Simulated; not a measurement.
The cost of calculations on GaBGeH2Cl

GaBGeH2Cl (SMILES [BH2][Ga]1<-[Cl][Ge]1) has 6 atoms, and is taken here as neutral and with spin multiplicity 2. A run at the r²SCAN-D4/def2-SVP level (106 basis functions) took 5.4 s, on 2 threads of an Intel Xeon Platinum 8488C (Sapphire Rapids). Every run below took under a minute.

Neighbour distances include: Ga–Ge 2.44 Å, Ge–Cl 2.38 Å, Ga–Cl 2.46 Å, Ga–B 2.18 Å. Single points, computed with an electronic-structure code. Settings: unrestricted. Each run used 2 threads of an Intel Xeon Platinum 8488C (Sapphire Rapids).

Method     Basis                     Energy (hartree)  Wall time  Notes
r²SCAN-D4  def2-SVP (106 functions)  −4487.36242       5.4 s      no search from other starts
HF         STO-3G (52 functions)     −4432.84325       22 s

No cost ratio is given, since the runs differ in settings. ⟨S²⟩ of the unrestricted determinant reaches 1.56, against 0.75 for a pure spin state.

The r²SCAN-D4/def2-SVP run was launched with:
    dft run input.yaml --threads 2 --pin off --max-ram 4350MiB --events-out events.jsonl --progress --plain --runs-dir runs

Times are wall-clock times, each measured once on a host shared with other jobs, which makes it rough. The times of the program are those of a development build of December 2026. Unless noted, its times include a search for a lower state from other starts. The results hold for the settings shown, and need not be converged.
